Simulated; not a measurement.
MgGeH: results and run times by method

MgGeH has 3 atoms, and is taken here as neutral and with spin multiplicity 4, which need not be its ground state. A run at the full CI/6-31G level (44 basis functions) needed 2.5 min, on 1 thread of an Arm Neoverse V1. Every run below took under five minutes.

Neighbour distances: Mg–Ge 2.55 Å, Mg–H 1.70 Å. The geometry need not be a minimum. Single points, run with an electronic-structure code.

Method         Basis                      Energy (hartree)  Correlation energy (hartree)  Wall time  Hardware                   Notes
PBE            6-31G (44 functions)       −2276.78453       –                             1.3 s      1 thread, Arm Neoverse V1  unrestricted
B97M-V         6-31G (44 functions)       −2276.79070       –                             7.0 s      1 thread, Arm Neoverse V1  unrestricted
r²SCAN         6-31G (44 functions)       −2277.18327       –                             3.9 s      1 thread, Arm Neoverse V1  unrestricted
HF             6-31G (44 functions)       −2275.16535       –                             1.2 s      1 thread, Arm Neoverse V1  unrestricted
B3LYP          6-31G (44 functions)       −2277.29678       –                             1.7 s      1 thread, Arm Neoverse V1  unrestricted
PBE0           6-31G (44 functions)       −2276.86558       –                             1.7 s      1 thread, Arm Neoverse V1  unrestricted
ωB97M-V        6-31G (44 functions)       −2277.09925       –                             8.5 s      1 thread, Arm Neoverse V1  unrestricted
B2PLYP         6-31G (44 functions)       −2276.68894       –                             2.1 s      1 thread, Arm Neoverse V1  19 frozen orbitals; unrestricted
MP2            6-31G (44 functions)       −2275.20193       −0.03658                      0.70 s     1 thread, Arm Neoverse V1  19 frozen orbitals; unrestricted
RPA@PBE        6-31G (44 functions)       −2275.25250       −0.10827                      1.8 s      1 thread, Arm Neoverse V1  19 frozen orbitals; unrestricted
MRCISD+Q(5,5)  6-31G (44 functions)       −2275.21875       –                             1.3 s      1 thread, AMD EPYC 9B14    frozen core; restricted open-shell
CCSD(T)        6-31G (44 functions)       −2275.21882       −0.05348                      1.1 s      1 thread, Arm Neoverse V1  19 frozen orbitals; unrestricted
CCSDT          def2-mTZVP (53 functions)  −2275.59374       −0.08944                      4.4 s      1 thread, Arm Neoverse V1  19 frozen orbitals; unrestricted
CCSDT(Q)       6-31G (44 functions)       −2275.21934       −0.05399                      3.9 s      1 thread, Arm Neoverse V1  19 frozen orbitals; unrestricted
full CI        6-31G (44 functions)       −2275.21922       –                             2.5 min    1 thread, Arm Neoverse V1  19 frozen orbitals; restricted open-shell

No ratio to PBE/6-31G is drawn for the higher levels, because of different hardware or settings or searches for a lower state. CCSDT(Q)/6-31G lies 0.52 millihartree below CCSD(T)/6-31G.

The full CI/6-31G run was launched with:
    dft run in.yaml --threads 1 --pin off --events-out ev --progress --plain --max-ram 2393MiB

Times are wall-clock times, each measured once on a host shared with other jobs, which makes it rough. The times of the program are those of a development build of December 2026. Unless noted, its times include a search for a lower state from other starts. The results hold for the settings shown, and need not be converged.
